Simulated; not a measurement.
# Timings for ZnIn63P63: r²SCAN and HSE06

The system is a supercell of composition ZnIn63P63. A run at the HSE06 level (127 atoms, 1×1×1 shifted k mesh) finished in 97 s, on one NVIDIA H100 GPU and 4 threads of an AMD EPYC 7R13 (Zen 3). Every run below took under five minutes.

Cell: 127 atoms, edges of 16.711 Å, angles of 60°, 25.98 Å³ per atom. Single points with forces, run with an electronic-structure code. Settings: a 1×1×1 shifted k mesh; no spin polarisation. Hardware for each run: one NVIDIA H100 GPU and 4 threads of an AMD EPYC 7R13 (Zen 3).
- r²SCAN (plane waves to 500 eV with PAW (an earlier set)): 12 s; gap 1.49 eV, largest force 0.103 eV/Å
- HSE06 (plane waves to 420 eV with PAW (an earlier set)): 97 s; gap 1.90 eV, largest force 0.193 eV/Å

No cost ratio is given, since the runs differ in settings.

Each time is the wall time of a single run on a shared host, where other jobs can slow it. Other jobs may have used the GPU too. The program was a development build of December 2026, and later builds may differ in speed. Gaps lie between the cell's highest filled and lowest empty level on the k mesh. The results hold for the settings shown, and need not be converged.
